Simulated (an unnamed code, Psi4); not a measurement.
# CrH4: results and run times by method

CrH4 has 5 atoms, and is taken here with a charge of +1 and with spin multiplicity 2. A run at the CCSDT(Q)/def2-SVP level (51 basis functions) finished in 38 s in the unnamed code, on 1 thread of an AMD EPYC 9B45 (Zen 5).

Neighbour distances: Cr–H 1.59 Å. Single points, computed with the unnamed code. Settings: def2-SVP (51 functions). Hardware for each run: 1 thread of an AMD EPYC 9B45 (Zen 5).

| Method | Energy (hartree) | Correlation energy (hartree) | Wall time | Notes |
| --- | --- | --- | --- | --- |
| PBE | −1045.97503 | – | 7.5 s | unrestricted |
| r²SCAN | −1046.17521 | – | 7.5 s | unrestricted |
| HF | −1044.94206 | – | 3.5 s | unrestricted |
| B3LYP | −1046.22080 | – | 3.0 s | unrestricted |
| PBE0 | −1045.95654 | – | 2.8 s | unrestricted |
| ωB97M-V | −1046.08332 | – | 14 s | unrestricted |
| B2PLYP | −1045.86450 | – | 13 s | 9 frozen orbitals; unrestricted |
| MP2 | −1045.08613 | −0.27791 | 1.8 s | 9 frozen orbitals; restricted open-shell; also forces |
| RPA@PBE | −1045.25579 | −0.46751 | 6.5 s | 9 frozen orbitals; unrestricted |
| CCSD(T) | −1045.13596 | −0.32773 | 11 s | 9 frozen orbitals; restricted open-shell |
| CCSDT | −1045.13705 | −0.32881 | 15 s | 9 frozen orbitals; restricted open-shell |
| CCSDT(Q) | −1045.14003 | −0.33180 | 38 s | 9 frozen orbitals; restricted open-shell |

No ratio to PBE is drawn for the higher levels, because of different settings or searches for a lower state. ⟨S²⟩ of the unrestricted determinant reaches 2.89, against 0.75 for a pure spin state. CCSDT(Q) lies 4.07 millihartree below CCSD(T). The T1 diagnostic reaches 0.062, so coupled cluster is less dependable here than usual.

Another geometry was used too. Neighbour distances: Cr–H 1.55 Å. Single points, computed with Psi4 1.11. Settings: def2-TZVP (69 functions); unrestricted. Hardware for each run: 1 thread of an AMD EPYC 9R45 (Zen 5).

| Method | Energy (hartree) | Notes |
| --- | --- | --- |
| PBE | −1046.13467 | also forces |
| r²SCAN | −1046.33084 |  |
| B3LYP | −1046.38168 |  |

The CCSDT(Q)/def2-SVP run was launched with `dft run in.yaml --threads 1 --pin off --events-out ev --progress --plain --max-ram 2393MiB`.

Times are wall-clock times, each measured once on a host shared with other jobs, which makes it rough. The unnamed code was a development build of December 2026, and later builds may differ in speed. Unless noted, its times include a search for a lower state from other starts. Results belong to these settings; their convergence is not shown here.
